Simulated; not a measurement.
The cost of calculations on TiN2H4Br2

TiN2H4Br2 (SMILES [NH2][Ti]([NH2])([Br])[Br]) has 9 atoms, and is taken here as neutral and with spin multiplicity 3, which need not be its ground state. A run at the CCSD(T)/def2-SVP level (143 basis functions) took 3.5 min, on 2 threads of an Intel Xeon Gold 6455B (Sapphire Rapids). Every run below took under five minutes.

Neighbour distances: Ti–Br 2.40 to 2.47 Å, Ti–N 1.86 to 2.11 Å, N–H 1.02 Å. Single points, computed with an electronic-structure code. Settings: unrestricted. Each run used 2 threads of an Intel Xeon Gold 6455B (Sapphire Rapids).

Method   Basis                       Energy (hartree)  Correlation energy (hartree)  Wall time  Notes
MP2      def2-TZVPP (278 functions)  −6106.02267       −1.31710                      99 s       25 frozen orbitals
CCSD(T)  def2-SVP (143 functions)    −6104.91620       −1.09461                      3.5 min    25 frozen orbitals

No cost ratio is given, since the runs differ in settings.

Another geometry was used too. Neighbour distances: Ti–Br 2.37 Å, Ti–N 1.85 Å, N–H 1.01 Å. Single point, computed with an electronic-structure code. Settings: def2-mTZVP (155 functions); unrestricted; density fitting. PBE0 took 31 s on 4 threads of an Arm Neoverse V1. Result: energy −6108.85031 hartree.

The CCSD(T)/def2-SVP run was launched with:
    dft run input.yaml --threads 2 --pin off --max-ram 6090MiB --events-out events.jsonl --progress --plain --runs-dir runs

Times are wall-clock times, each measured once on a host shared with other jobs, which makes it rough. The program was a development build of December 2026, and later builds may differ in speed. Unless noted, its times include a search for a lower state from other starts. Results belong to these settings; their convergence is not shown here.
